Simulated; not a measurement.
# How long does r²SCAN take for BeZn4O3?

The system is a crystal of composition BeZn4O3. A run at the r²SCAN level (8 atoms, 12×12×4 k mesh) took 94 s, on 1 thread of an AMD EPYC 7R43 (Zen 3). Every run below took under five minutes.

Cell: 8 atoms, space group P3m1, edges of 3.023, 3.023 and 11.928 Å, angles of 90°, 90° and 120°, 11.80 Å³ per atom. Single points with forces and stress, run with an electronic-structure code. Settings: no spin polarisation. Each run used 1 thread of an AMD EPYC 7R43 (Zen 3).

| Method | Basis | k mesh | Gap (eV) | Pressure (GPa) | Largest force (eV/Å) | Wall time |
| --- | --- | --- | --- | --- | --- | --- |
| PBE | PAW, 420 eV | 12×12×2 | none | 0.0 | 0.020 | 26 s |
| r²SCAN | PAW, 500 eV | 12×12×4 | none | −5.0 | 0.267 | 94 s |

No ratio is drawn from the two times, since the runs differ in settings.

The r²SCAN run was launched with `dft run input.yaml --threads 1 --pin off --max-ram 2560MiB --backend cpu --events-out ev --progress --plain --runs-dir out`.

Times are wall-clock times, each measured once on a host shared with other jobs, which makes it rough. The times of the program are those of a development build of December 2026. Results belong to these settings; their convergence is not shown here.
